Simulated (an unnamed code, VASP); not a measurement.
# How long does HSE06 take for In2Bi2Se5?

The system is an interface cell of composition In2Bi2Se5. A run at the HSE06 level (9 atoms, 6×6×1 k mesh) took 7.2 min in the unnamed code, on 2 threads of an Arm Neoverse V1.

Cell: 9 atoms, edges of 4.071, 4.071 and 30.580 Å, angles of 90°, 90° and 120°. Single points, run with the unnamed code. Settings: plane waves to 420 eV with PAW (an earlier set); no spin polarisation. Hardware for each run: 2 threads of an Arm Neoverse V1.

| Method | k mesh | Gap (eV) | Largest force (eV/Å) | Wall time | Notes |
| --- | --- | --- | --- | --- | --- |
| PBEsol | 12×12×1 | 0.68 | 0.110 | 90 s | also forces and fields on a grid |
| HSE06 | 6×6×1 | 1.32 | – | 7.2 min |  |

No ratio is drawn from the two times, since the runs differ in settings.

Another structure of this composition: 9 atoms, edges of 4.068, 4.068 and 30.580 Å, angles of 90°, 90° and 120°. Single points with forces and stress, run with VASP 6.6.1. Settings: a 12×12×1 k mesh; no spin polarisation.

| Method | Basis | Gap (eV) | Largest force (eV/Å) |
| --- | --- | --- | --- |
| PBEsol | PAW (Bi_d, In_d, Se), 400 eV | 0.69 | 0.123 |
| r²SCAN+rVV10 | PAW (Bi_d, In_d, Se), 440 eV | 1.08 | 0.037 |

The HSE06 run was launched with `dft run input.yaml --threads 2 --pin off --max-ram 5120MiB --backend cpu --events-out ev --progress --plain --runs-dir out`.

Each time is the wall time of a single run on a host shared with other jobs, which makes it rough. The times of the unnamed code are those of a development build of December 2026. Gaps lie between the cell's highest filled and lowest empty level on the k mesh. The results hold for the settings shown, and need not be converged.
